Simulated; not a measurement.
# How long does CCSD(T) take for C2NaOTe?

C2NaOTe (SMILES O=C=[C]1[Na-][Te]1) has 5 atoms, and is taken here with a charge of −1 and with spin multiplicity 1. A run at the CCSD(T)/def2-SVPD level (116 basis functions) took 28 s, on 2 threads of an Arm Neoverse V1.

Neighbour distances include: Na–Te 2.84 Å, C–Te 2.19 Å, Na–C 2.26 Å, C–O 1.21 Å. Single points, computed with an electronic-structure code. Settings: core potential. Each run used 2 threads of an Arm Neoverse V1.
- PBE0 (def2-TZVPD, 208 functions; also forces): 12 s; energy −581.58345 hartree, HOMO–LUMO gap 1.39 eV
- MP2 (def2-TZVPPD, 208 functions; 8 frozen orbitals): 7.5 s; energy −580.70252 hartree, correlation energy −1.18521 hartree
- CCSD(T) (def2-SVPD, 116 functions; 8 frozen orbitals): 28 s; energy −579.91427 hartree, correlation energy −0.63515 hartree

No ratio to PBE0/def2-TZVPD is drawn for MP2/def2-TZVPPD or CCSD(T)/def2-SVPD, since the runs differ in settings. The highest filled level lies above zero in at least one run, where the extra charge is then held only by the finite basis.

Another geometry was used too. Neighbour distances include: Na–Te 2.81 Å, C–Te 2.11 Å, Na–C 2.50 Å, C–O 1.24 Å. Single point, run with an electronic-structure code. Settings: def2-SVPD (116 functions); no search from other starts; core potential. r²SCAN-D4 took 2.8 s on 2 threads of an Arm Neoverse V1. Result: energy −581.60069 hartree.

The CCSD(T)/def2-SVPD run was launched with `dft run input.yaml --threads 2 --pin off --max-ram 4350MiB --events-out events.jsonl --progress --plain --runs-dir runs`.

Each time is the wall time of a single run on a shared host, where other jobs can slow it. The times of the program are those of a development build of December 2026. Unless noted, its times include a search for a lower state from other starts. Results belong to these settings; their convergence is not shown here.
